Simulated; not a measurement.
# CH3AlSe: results and run times by method

CH3AlSe has 6 atoms, and is taken here as neutral and with spin multiplicity 1. A run at the CCSD(T)/def2-TZVPP level (163 basis functions) needed 40 s, on 2 threads of an Arm Neoverse V1.

Neighbour distances include: Al–Se 2.47 Å, C–Se 1.96 Å, Al–C 1.77 Å, Se–H 1.50 Å. Single points, computed with an electronic-structure code. Settings: def2-TZVPP (163 functions). Hardware for each run: 2 threads of an Arm Neoverse V1.

| Method | Energy (hartree) | Correlation energy (hartree) | HOMO–LUMO gap (eV) | Wall time | Notes |
| --- | --- | --- | --- | --- | --- |
| PBE-D4 | −2683.28830 | – | – | 2.2 s |  |
| r²SCAN-D4 | −2683.77118 | – | – | 5.5 s |  |
| B3LYP-D4 | −2683.89938 | – | – | 3.2 s |  |
| PBE0-D4 | −2683.38790 | – | 4.72 | 2.8 s |  |
| ωB97M-V | −2683.65662 | – | – | 11 s |  |
| CCSD(T) | −2681.87196 | −0.56881 | – | 40 s | 15 frozen orbitals |

With matching settings and hardware, r²SCAN-D4 took about 2.5 times as long as PBE-D4, ωB97M-V about 4.8 times and CCSD(T) about 18 times.

The CCSD(T) run was launched with `dft run in.yaml --threads 2 --pin off --events-out ev --progress --plain --max-ram 4352MiB`.

Each time is the wall time of a single run on a shared host, where other jobs can slow it. The program was a development build of December 2026, and later builds may differ in speed. Unless noted, its times include a search for a lower state from other starts. Results belong to these settings; their convergence is not shown here.
